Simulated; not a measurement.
# The cost of calculations on BSi2H7S

BSi2H7S (SMILES [SiH3]BS[SiH3]) has 11 atoms, and is taken here as neutral and with spin multiplicity 1. A run at the CCSD(T)/def2-TZVPP level (255 basis functions) took 61 s, on 4 threads of an Arm Neoverse V2. Every run below took under five minutes.

Neighbour distances include: Si–S 2.16 Å, B–S 1.77 Å, B–Si 2.01 Å, Si–H 1.48 to 1.49 Å. Single points, run with an electronic-structure code. Hardware for each run: 4 threads of an Arm Neoverse V2.

| Method | Basis | Energy (hartree) | Correlation energy (hartree) | HOMO–LUMO gap (eV) | Dipole (D) | Wall time | Notes |
| --- | --- | --- | --- | --- | --- | --- | --- |
| PBE-D4 | def2-TZVPP (255 functions) | −1005.77249 | – | 3.95 | 1.45 | 1.9 s | also forces |
| r²SCAN-D4 | def2-TZVPP (255 functions) | −1006.19435 | – | 4.42 | 1.43 | 3.7 s | also forces |
| PBE0-D4 | def2-TZVPP (255 functions) | −1005.87574 | – | 6.01 | – | 2.4 s |  |
| ωB97M-V | def2-TZVPP (255 functions) | −1006.19455 | – | 10.04 | 1.49 | 9.0 s | also forces |
| ωB97X-V | def2-TZVPP (255 functions) | −1006.13821 | – | 10.44 | – | 6.5 s |  |
| B2PLYP | def2-TZVPP (255 functions) | −1005.89037 | – | – | – | 3.9 s | 16 frozen orbitals |
| MP2 | def2-QZVPP (477 functions) | −1004.82763 | −0.57300 | – | – | 14 s | 16 frozen orbitals |
| CCSD(T) | def2-TZVPP (255 functions) | −1004.85140 | −0.62699 | – | – | 61 s | 16 frozen orbitals |

With matching settings and hardware, r²SCAN-D4/def2-TZVPP took about 1.9 times as long as PBE-D4/def2-TZVPP, and ωB97M-V/def2-TZVPP about 4.6 times. No ratio to PBE-D4/def2-TZVPP is drawn for the other higher levels, since the runs differ in settings.

The CCSD(T)/def2-TZVPP run was launched with `dft run in.yaml --threads 4 --pin off --events-out ev --progress --plain --max-ram 10444MiB`.

Each time is the wall time of a single run on a host shared with other jobs, which makes it rough. The program was a development build of December 2026, and later builds may differ in speed. Unless noted, its times include a search for a lower state from other starts. The results hold for the settings shown, and need not be converged.
